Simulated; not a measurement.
# Timings for C4H10N2Si: r²SCAN, CCSD(T) and more

C4H10N2Si (SMILES C=C[SiH]1NCCN1) has 17 atoms, and is taken here as neutral and with spin multiplicity 1. A run at the CCSD(T)/def2-SVP level (152 basis functions) took 40 s, on 4 threads of an Arm Neoverse V1. Every run below took under a minute.

Neighbour distances include: Si–N 1.74 Å, Si–C 1.87 Å, C–N 1.45 Å, C–C 1.34 to 1.53 Å. Single points, computed with an electronic-structure code. Hardware for each run: 4 threads of an Arm Neoverse V1.
- MP2 (def2-TZVPP, 368 functions; 11 frozen orbitals): 12 s; energy −556.46419 hartree, correlation energy −1.19599 hartree
- CCSD(T) (def2-SVP, 152 functions; 11 frozen orbitals): 40 s; energy −555.93298 hartree, correlation energy −1.07398 hartree

No cost ratio is given, since the runs differ in settings.

Another geometry was used too. Neighbour distances include: Si–N 1.72 Å, Si–C 1.88 Å, C–N 1.45 Å, C–C 1.32 to 1.53 Å. Single point, run with an electronic-structure code. Settings: def2-SVP (152 functions); no search from other starts. r²SCAN-D4 took 2.6 s on 4 threads of an Arm Neoverse V1. Result: energy −556.97713 hartree.

The CCSD(T)/def2-SVP run was launched with `dft run input.yaml --threads 4 --pin off --max-ram 7830MiB --events-out events.jsonl --progress --plain --runs-dir runs`.

Each time is the wall time of a single run on a shared host, where other jobs can slow it. The times of the program are those of a development build of December 2026. Unless noted, its times include a search for a lower state from other starts. The results hold for the settings shown, and need not be converged.
